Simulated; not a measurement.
# How long does CCSD(T) take for C2H9GaSi?

C2H9GaSi (SMILES C[SiH](C)[GaH2]) has 13 atoms, and is taken here as neutral and with spin multiplicity 1. A run at the CCSD(T)/def2-TZVPP level (278 basis functions) took 4.5 min, on 4 threads of an Arm Neoverse V1.

Neighbour distances include: Ga–Si 2.42 Å, Si–C 1.88 Å, Ga–H 1.58 Å, Si–H 1.50 Å. Single points, run with an electronic-structure code. Each one ran with 4 threads of an Arm Neoverse V1.

| Method | Basis | Energy (hartree) | Correlation energy (hartree) | HOMO–LUMO gap (eV) | Dipole (D) | Wall time | Notes |
| --- | --- | --- | --- | --- | --- | --- | --- |
| BLYP-D4 | def2-TZVPP (278 functions) | −2296.04024 | – | 3.24 | – | 2.9 s |  |
| revPBE-D4 | def2-TZVPP (278 functions) | −2295.81582 | – | 3.38 | – | 2.9 s |  |
| B97M-V | def2-TZVPP (278 functions) | −2295.57988 | – | 3.63 | – | 13 s |  |
| r²SCAN-D4 | def2-TZVPP (278 functions) | −2295.92656 | – | 3.76 | 1.29 | 7.0 s | also forces |
| CAM-B3LYP-D4 | def2-TZVPP (278 functions) | −2296.09599 | – | 7.31 | – | 5.5 s |  |
| HSE06-D4 | def2-TZVPP (278 functions) | −2295.53044 | – | 4.38 | – | 5.0 s |  |
| PBE0-D4 | def2-TZVPP (278 functions) | −2295.54409 | – | 5.14 | – | 4.6 s |  |
| PBE-QIDH | def2-TZVPP (278 functions) | −2295.10264 | – | – | – | 8.0 s | 16 frozen orbitals |
| MP2 | def2-QZVPP (543 functions) | −2294.24946 | −0.99780 | – | – | 34 s | 16 frozen orbitals |
| RPA@PBE | def2-TZVPP (278 functions) | −2294.37986 | −1.24527 | – | – | 7.5 s | 16 frozen orbitals |
| CCSD(T) | def2-TZVPP (278 functions) | −2293.99701 | −0.79862 | – | – | 4.5 min | 16 frozen orbitals |

With matching settings and hardware, PBE-QIDH/def2-TZVPP took about 2.8 times as long as BLYP-D4/def2-TZVPP, RPA@PBE/def2-TZVPP about 2.6 times and CCSD(T)/def2-TZVPP about 95 times. No ratio to BLYP-D4/def2-TZVPP is drawn for r²SCAN-D4/def2-TZVPP or MP2/def2-QZVPP, since the runs differ in settings.

The CCSD(T)/def2-TZVPP run was launched with `dft run in.yaml --threads 4 --pin off --events-out ev --progress --plain --max-ram 10444MiB`.

Each time is the wall time of a single run on a shared host, where other jobs can slow it. The program was a development build of December 2026, and later builds may differ in speed. Unless noted, its times include a search for a lower state from other starts. The results hold for the settings shown, and need not be converged.
